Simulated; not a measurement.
# What HF and r²SCAN cost for CH2BrF3Si

CH2BrF3Si (SMILES FC(Br)[SiH](F)F) has 8 atoms, and is taken here as neutral and with spin multiplicity 1. A run at the r²SCAN-D4/def2-SVP level (116 basis functions) needed 2.6 s, on 2 threads of an Intel Xeon Platinum 8488C (Sapphire Rapids). Every run below took under ten seconds.

Neighbour distances include: C–Br 1.97 Å, Si–F 1.59 Å, Si–C 1.92 Å, C–F 1.36 Å. Single points, computed with an electronic-structure code. Each one ran with 2 threads of an Intel Xeon Platinum 8488C (Sapphire Rapids).

| Method | Basis | Energy (hartree) | HOMO–LUMO gap (eV) | Wall time | Notes |
| --- | --- | --- | --- | --- | --- |
| r²SCAN-D4 | def2-SVP (116 functions) | −3201.74497 | 5.75 | 2.6 s | no search from other starts |
| HF | STO-3G (49 functions) | −3162.99656 | – | 0.46 s |  |

No cost ratio is given, since the runs differ in settings.

The r²SCAN-D4/def2-SVP run was launched with `dft run input.yaml --threads 2 --pin off --max-ram 4350MiB --events-out events.jsonl --progress --plain --runs-dir runs`.

Times are wall-clock times, each measured once on a host shared with other jobs, which makes it rough. The times of the program are those of a development build of December 2026. Unless noted, its times include a search for a lower state from other starts. Results belong to these settings; their convergence is not shown here.
